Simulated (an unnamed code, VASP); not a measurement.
# How long does r²SCAN take for MoS2?

The system is a periodic cell of composition MoS2. A run at the r²SCAN level (42 atoms, 2×2×2 k mesh) needed 40 s in the unnamed code, on 8 threads of an AMD EPYC (Zen 3).

Cell: 42 atoms, space group P6_3/mmc, edges of 8.425, 8.425 and 12.990 Å, angles of 90°, 90° and 120°, 19.01 Å³ per atom. Single point with forces, stress and fields on a grid, computed with the unnamed code. Settings: plane waves to 500 eV with PAW; a 2×2×2 k mesh; no spin polarisation. r²SCAN took 40 s on 8 threads of an AMD EPYC (Zen 3). Result: gap 1.46 eV, pressure 0.0 GPa.

Another cell: 42 atoms, space group P6_3/mmc, edges of 8.311, 8.311 and 12.585 Å, angles of 90°, 90° and 120°, 17.93 Å³ per atom. Single point with forces and stress, computed with VASP 6.6.1. Settings: plane waves to 520 eV with PAW (Mo_sv, S); a 2×2×2 k mesh; no spin polarisation; PBEsol. Result: gap 1.24 eV, pressure 0.0 GPa, largest force 0.006 eV/Å.

The r²SCAN run was launched with `dft run input.yaml --threads 8 --pin off --max-ram 20480MiB --backend cpu --events-out ev --progress --plain --runs-dir out`.

Each time is the wall time of a single run on a shared host, where other jobs can slow it. The times of the unnamed code are those of a development build of December 2026. Gaps are read on the k mesh, which can miss the band edges. Results belong to these settings; their convergence is not shown here.
